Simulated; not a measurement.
# What r²SCAN and CCSD(T) cost for LiSi2H4F

LiSi2H4F (SMILES [F][Li-][SiH+][SiH3]) has 8 atoms, and is taken here as neutral and with spin multiplicity 1. A run at the CCSD(T)/def2-TZVP level (143 basis functions) took 50 s, on 1 thread of an Intel Xeon at 2.5 GHz (Skylake/Cascade Lake). Every run below took under a minute.

Neighbour distances: Si–Si 2.31 Å, Li–Si 2.59 Å, Li–F 1.54 Å, Si–H 1.47 to 1.49 Å. Single points, run with an electronic-structure code. Hardware for each run: 1 thread of an Intel Xeon at 2.5 GHz (Skylake/Cascade Lake).

| Method | Basis | Energy (hartree) | Wall time | Notes |
| --- | --- | --- | --- | --- |
| r²SCAN-D4 | def2-SVP (79 functions) | −688.35169 | 4.8 s | no search from other starts |
| HF | STO-3G (32 functions) | −678.89270 | 1.0 s |  |

No ratio is drawn from the two times, since the runs differ in settings.

Another geometry was used too. Neighbour distances: Si–Si 2.37 Å, Li–Si 2.64 Å, Li–F 1.55 Å, Si–H 1.49 to 1.52 Å. Single point, run with an electronic-structure code. Settings: def2-TZVP (143 functions). CCSD(T) (11 frozen orbitals) took 50 s on 1 thread of an Intel Xeon at 2.5 GHz (Skylake/Cascade Lake). Result: energy −687.72165 hartree, correlation energy −0.58853 hartree.

The CCSD(T)/def2-TZVP run was launched with `dft run input.yaml --threads 1 --pin off --max-ram 2610MiB --events-out events.jsonl --progress --plain --runs-dir runs`.

Times are wall-clock times, each measured once on a host shared with other jobs, which makes it rough. The program was a development build of December 2026, and later builds may differ in speed. Unless noted, its times include a search for a lower state from other starts. The results hold for the settings shown, and need not be converged.
